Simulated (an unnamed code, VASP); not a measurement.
How long does HSE06 take for PdSO?

The system is a slab of composition PdSO. A run at the HSE06 level (3 atoms, 6×6×1 k mesh) finished in 2.0 min in the unnamed code, on 4 threads of an Arm Neoverse V2.

Cell: 3 atoms, edges of 3.290, 3.290 and 29.164 Å, angles of 90°, 90° and 120°. Single points with forces and stress, computed with the unnamed code. Settings: no spin polarisation.

Method  Basis        k mesh   Gap (eV)  Largest force (eV/Å)  Wall time  Hardware                    Notes
PBE     PAW, 420 eV  12×12×1  0.84      0.275                 5.8 s      4 threads, Arm Neoverse V2  also bands on a path
r²SCAN  PAW, 500 eV  6×6×1    1.01      0.006                 7.5 s      4 threads, Arm Neoverse V1  also fields on a grid
HF      PAW, 420 eV  6×6×1    8.23      1.818                 1.8 min    4 threads, Arm Neoverse V2  also bands on a path and fields on a grid
HSE06   PAW, 420 eV  6×6×1    1.86      0.449                 2.0 min    4 threads, Arm Neoverse V2  also bands on a path
PBE0    PAW, 420 eV  6×6×1    2.58      0.459                 2.0 min    4 threads, Arm Neoverse V2  also bands on a path

No ratio to PBE is drawn for r²SCAN, HSE06 or PBE0, since the runs differ in hardware or settings.

The cell is the same as above. Single points with forces, stress and fields on a grid, run with VASP 6.6.1. Settings: no spin polarisation.

Method   Basis                   k mesh   Gap (eV)  Largest force (eV/Å)  Hardware
PBE      PAW (O, Pd, S), 520 eV  12×12×1  0.83      0.271                 1 MPI rank, AMD EPYC 7R13 (Zen 3)
r²SCAN   PAW (O, Pd, S), 580 eV  6×6×1    1.01      0.075                 1 MPI rank, AMD EPYC (Zen 5)
r²SCANh  PAW (O, Pd, S), 520 eV  6×6×1    1.67      0.202                 1 MPI rank, AMD EPYC (Zen 5)

The starting cell is the same as above. Relaxation of the atoms and part of the cell, computed with the unnamed code. Settings: plane waves to 420 eV with PAW; a 6×6×1 k mesh; no spin polarisation. HSE06 took 4.9 min on 4 threads of an Arm Neoverse V2. Result: gap 1.84 eV.

Another structure of this composition, at the start: 3 atoms, edges of 3.898, 3.898 and 29.564 Å, angles of 90°, 90° and 120°. Relaxations of the atoms and part of the cell, run with the unnamed code. Settings: a 12×12×1 k mesh; no spin polarisation. Each one ran with 4 threads of an Arm Neoverse V1.

Method  Basis        Gap (eV)  Wall time  Notes
PBEsol  PAW, 420 eV  0.07      27 s
r²SCAN  PAW, 500 eV  none      60 s       also fields on a grid

No cost ratio is given, since the runs differ in settings.

The HSE06 (single point) run was launched with:
    dft run input.yaml --threads 4 --pin off --max-ram 5529MiB --backend cpu --events-out ev --progress --plain --runs-dir out

Each time is the wall time of a single run on a shared host, where other jobs can slow it. The unnamed code was a development build of December 2026, and later builds may differ in speed. Gaps lie between the cell's highest filled and lowest empty level on the k mesh. The results hold for the settings shown, and need not be converged.
